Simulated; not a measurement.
# P2S: results and run times by method

P2S has 3 atoms, and is taken here as neutral and with spin multiplicity 1. A run at the CCSD(T)/def2-TZVPP level (126 basis functions) needed 1.9 s, on 4 threads of an Arm Neoverse V1, building on an earlier run. Every run below took under ten seconds.

Neighbour distances: P–S 1.89 Å, P–P 1.89 Å. Single points, run with an electronic-structure code. Settings: no search from other starts; started from an earlier run. Each run used 4 threads of an Arm Neoverse V1.

| Method | Basis | Energy (hartree) | Correlation energy (hartree) | HOMO–LUMO gap (eV) | Dipole (D) | Wall time | Notes |
| --- | --- | --- | --- | --- | --- | --- | --- |
| PBE-D4 | def2-TZVP (111 functions) | −1080.45066 | – | 3.40 | 0.33 | 0.65 s | also forces |
| B97M-V | def2-TZVP (111 functions) | −1080.64586 | – | 3.78 | – | 1.9 s |  |
| r²SCAN-D4 | def2-TZVP (111 functions) | −1080.84533 | – | 3.72 | – | 1.3 s |  |
| BHLYP-D4 | def2-TZVP (111 functions) | −1080.90506 | – | 6.74 | – | 0.75 s |  |
| PBE0-D4 | def2-TZVP (111 functions) | −1080.52328 | – | 5.07 | – | 0.80 s |  |
| CCSD(T) | def2-TZVPP (126 functions) | −1079.52517 | −0.51689 | – | – | 1.9 s | 15 frozen orbitals |

No ratio to PBE-D4/def2-TZVP is drawn for the higher levels, since the runs differ in settings.

The CCSD(T)/def2-TZVPP run was launched with `dft run in.yaml --threads 4 --pin off --events-out ev --progress --plain --max-ram 3916MiB`.

Times are wall-clock times, each measured once on a host shared with other jobs, which makes it rough. The program was a development build of December 2026, and later builds may differ in speed. Results belong to these settings; their convergence is not shown here.
